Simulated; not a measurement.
# What PBE and CCSD(T) cost for CH3BrO

CH3BrO (SMILES Br.C=O) has 6 atoms, and is taken here as neutral and with spin multiplicity 1. A run at the CCSD(T)/def2-TZVPPD level (185 basis functions) finished in 30 s, on 4 threads of an Intel Xeon Platinum 8375C (Ice Lake). Every run below took under a minute.

Neighbour distances: C–O 1.20 Å, Br–H 1.45 Å, C–H 1.10 to 1.11 Å. No bond of normal length joins HBr and CH2O, which come within 1.83 Å. Single points, computed with an electronic-structure code. Hardware for each run: 4 threads of an Intel Xeon Platinum 8375C (Ice Lake).

| Method | Basis | Energy (hartree) | Correlation energy (hartree) | HOMO–LUMO gap (eV) | Wall time | Notes |
| --- | --- | --- | --- | --- | --- | --- |
| PBE-D4 | def2-TZVPPD (185 functions) | −2688.80122 | – | – | 1.3 s |  |
| revPBE-D4 | def2-TZVPPD (185 functions) | −2689.07397 | – | – | 1.4 s |  |
| B97M-V | def2-TZVPPD (185 functions) | −2688.83014 | – | – | 4.7 s |  |
| r²SCAN-D4 | def2-TZVPPD (185 functions) | −2689.23860 | – | – | 2.5 s |  |
| HF | STO-3G (31 functions) | −2657.58557 | – | – | 0.15 s |  |
| B3LYP-D4 | def2-TZVPPD (185 functions) | −2689.35665 | – | – | 1.8 s |  |
| HSE06-D4 | def2-TZVPPD (185 functions) | −2688.88816 | – | – | 2.0 s |  |
| PBE0-D4 | def2-TZVPPD (185 functions) | −2688.88967 | – | 6.13 | 2.1 s |  |
| B2PLYP | def2-TZVPPD (185 functions) | −2688.85202 | – | – | 3.3 s | 11 frozen orbitals |
| MP2 | def2-QZVPPD (326 functions) | −2688.01290 | −1.03661 | – | 8.5 s | 11 frozen orbitals |
| CCSD(T) | def2-TZVPPD (185 functions) | −2687.65851 | −0.73609 | – | 30 s | 11 frozen orbitals |

At the same numerical settings on the same kind of machine, PBE0-D4/def2-TZVPPD took about 1.6 times as long as PBE-D4/def2-TZVPPD, B2PLYP/def2-TZVPPD about 2.5 times and CCSD(T)/def2-TZVPPD about 23 times. No ratio to PBE-D4/def2-TZVPPD is drawn for MP2/def2-QZVPPD, since the runs differ in settings.

The CCSD(T)/def2-TZVPPD run was launched with `dft run in.yaml --threads 4 --pin off --events-out ev --progress --plain --max-ram 9574MiB`.

Each time is the wall time of a single run on a host shared with other jobs, which makes it rough. The program was a development build of December 2026, and later builds may differ in speed. Unless noted, its times include a search for a lower state from other starts. Results belong to these settings; their convergence is not shown here.
